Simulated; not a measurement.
# The cost of calculations on Si50H52

Si50H52 has 102 atoms, and is taken here with a charge of +1 and with spin multiplicity 2. A run at the PBE0-D4/def2-SVP level (1160 basis functions) needed 1.7 min, on one NVIDIA H100 GPU and 11 threads of an AMD EPYC 7R13 (Zen 3). Every run below took under five minutes.

Neighbour distances: Si–Si 2.35 to 2.36 Å, Si–H 1.51 Å. Single points, run with an electronic-structure code. Settings: def2-SVP (1160 functions); unrestricted; no search from other starts; density fitting. Hardware for each run: one NVIDIA H100 GPU and 11 threads of an AMD EPYC 7R13 (Zen 3).
- PBE-D4 (started from an earlier run): 28 s; energy −14494.93746 hartree
- PBE0-D4: 1.7 min; energy −14496.38131 hartree

No ratio is drawn from the two times, since the runs differ in settings.

The PBE0-D4 run was launched with `dft run in.yaml --threads 11 --pin off --events-out ev --progress --plain --max-ram 174080MiB --backend cuda --devices 0, --max-vram 75GiB`.

Times are wall-clock times, each measured once on a host shared with other jobs, which makes it rough. The program was a development build of December 2026, and later builds may differ in speed. Results belong to these settings; their convergence is not shown here.
